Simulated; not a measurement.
# How long does PBE0 take for Al3P3H12?

Al3P3H12 has 18 atoms, and is taken here with a charge of −1 and with spin multiplicity 2. A run at the PBE0-D4/def2-SVP level (168 basis functions) finished in 6.0 s, on 4 threads of an Intel Xeon 6975P-C (Granite Rapids). Every run below took under ten seconds.

Neighbour distances: Al–P 2.44 Å, P–H 1.42 Å, Al–H 1.59 Å. Single points, computed with an electronic-structure code. Settings: def2-SVP (168 functions); unrestricted; no search from other starts. Hardware for each run: 4 threads of an Intel Xeon 6975P-C (Granite Rapids).
- PBE-D4 (started from an earlier run): 3.0 s; energy −1757.16859 hartree
- PBE0-D4: 6.0 s; energy −1757.34626 hartree
- r²SCANh-D4 (started from an earlier run): 6.0 s; energy −1757.90837 hartree

No ratio to PBE-D4 is drawn for PBE0-D4 or r²SCANh-D4, because of different settings or a start from an earlier run. The highest filled level lies above zero in at least one run, where the extra charge is then held only by the finite basis.

The PBE0-D4 run was launched with `dft run in.yaml --threads 4 --pin off --events-out ev --progress --plain --max-ram 4787MiB`.

Each time is the wall time of a single run on a shared host, where other jobs can slow it. The program was a development build of December 2026, and later builds may differ in speed. Results belong to these settings; their convergence is not shown here.
